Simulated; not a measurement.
# How long does PBE0 take for C6H6O3?

C6H6O3 (SMILES Oc1cccc(O)c1O) has 15 atoms, and is taken here as neutral and with spin multiplicity 1. A geometry optimisation at the PBE0-D4/def2-TZVP level (315 basis functions) needed 76 s, on 4 threads of an Arm Neoverse V1. Every run below took under five minutes.

Neighbour distances at the start: C–O 1.36 to 1.40 Å, C–C 1.40 to 1.41 Å, O–H 0.98 Å, C–H 1.10 Å. Geometry optimisations, computed with an electronic-structure code.

| Method | Basis | Energy (hartree) | Dipole (D) | Wall time | Hardware |
| --- | --- | --- | --- | --- | --- |
| PBE-D4 | def2-SVP (156 functions) | −457.07673 | 2.47 | 19 s | 4 threads, Arm Neoverse N1 |
| HF | 6-31G* (147 functions) | −455.26811 | 1.87 | 25 s | 4 threads, Arm Neoverse N1 |
| PBE0-D4 | def2-TZVP (315 functions) | −457.60184 | 2.15 | 76 s | 4 threads, Arm Neoverse V1 |

No ratio to PBE-D4/def2-SVP is drawn for PBE0-D4/def2-TZVP, since the runs differ in hardware and settings.

The PBE0-D4/def2-TZVP run was launched with `dft run input.yaml --threads 4 --pin off --max-ram 10240MiB --backend cpu --events-out ev --progress --plain --runs-dir out`.

Times are wall-clock times, each measured once on a shared host, where other jobs can slow it. The times of the program are those of a development build of December 2026. Unless noted, its times include a search for a lower state from other starts. Results belong to these settings; their convergence is not shown here.
